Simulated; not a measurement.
# What r²SCAN and CCSD(T) cost for C3H9OPSi2

C3H9OPSi2 (SMILES C#C[Si](C)(P)O[SiH3]) has 16 atoms, and is taken here as neutral and with spin multiplicity 1. A run at the CCSD(T)/def2-SVP level (155 basis functions) took 28 s, on 4 threads of an Arm Neoverse V1. Every run below took under a minute.

Neighbour distances include: Si–P 2.27 Å, Si–O 1.66 Å, Si–C 1.84 to 1.86 Å, C–C 1.22 Å. Single points, computed with an electronic-structure code. Hardware for each run: 4 threads of an Arm Neoverse V1.

| Method | Basis | Energy (hartree) | Correlation energy (hartree) | HOMO–LUMO gap (eV) | Dipole (D) | Wall time | Notes |
| --- | --- | --- | --- | --- | --- | --- | --- |
| PBE0 | def2-SVPD (227 functions) | −1114.31006 | – | 6.81 | 1.39 | 7.5 s | also forces |
| MP2 | def2-TZVPP (376 functions) | −1113.59911 | −1.11040 | – | – | 12 s | 19 frozen orbitals |
| CCSD(T) | def2-SVP (155 functions) | −1112.92630 | −0.99828 | – | – | 28 s | 19 frozen orbitals |

No ratio to PBE0/def2-SVPD is drawn for MP2/def2-TZVPP or CCSD(T)/def2-SVP, since the runs differ in settings.

Another geometry was used too. Neighbour distances include: Si–P 2.25 Å, Si–O 1.62 to 1.63 Å, Si–C 1.86 to 1.91 Å, C–C 1.20 Å. Single point, run with an electronic-structure code. Settings: def2-SVP (155 functions); no search from other starts. r²SCAN-D4 took 2.2 s on 4 threads of an Arm Neoverse V1. Result: energy −1114.70113 hartree.

The CCSD(T)/def2-SVP run was launched with `dft run input.yaml --threads 4 --pin off --max-ram 7830MiB --events-out events.jsonl --progress --plain --runs-dir runs`.

Each time is the wall time of a single run on a host shared with other jobs, which makes it rough. The times of the program are those of a development build of December 2026. Unless noted, its times include a search for a lower state from other starts. Results belong to these settings; their convergence is not shown here.
